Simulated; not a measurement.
# C6H4S4: results and run times by method

C6H4S4 has 14 atoms, and is taken here with a charge of +1 and with spin multiplicity 2. A run at the B2PLYP/def2-TZVP level (358 basis functions) took 32 s, on 4 threads of an Arm Neoverse V2, building on an earlier run.

Neighbour distances: C–S 1.74 to 1.77 Å, C–C 1.34 to 1.35 Å, C–H 1.09 Å. Single points, run with an electronic-structure code. Settings: def2-TZVP (358 functions); unrestricted; no search from other starts. Hardware for each run: 4 threads of an Arm Neoverse V2.
- PBE-D4 (started from an earlier run): 11 s; energy −1822.73866 hartree
- PBE0-D4: 30 s; energy −1822.86149 hartree
- B2PLYP (26 frozen orbitals; started from an earlier run): 32 s; energy −1822.95424 hartree

No ratio to PBE-D4 is drawn for PBE0-D4 or B2PLYP, because of different settings or a start from an earlier run.

The B2PLYP run was launched with `dft run in.yaml --threads 4 --pin off --events-out ev --progress --plain --max-ram 8704MiB`.

Times are wall-clock times, each measured once on a shared host, where other jobs can slow it. The program was a development build of December 2026, and later builds may differ in speed. The results hold for the settings shown, and need not be converged.
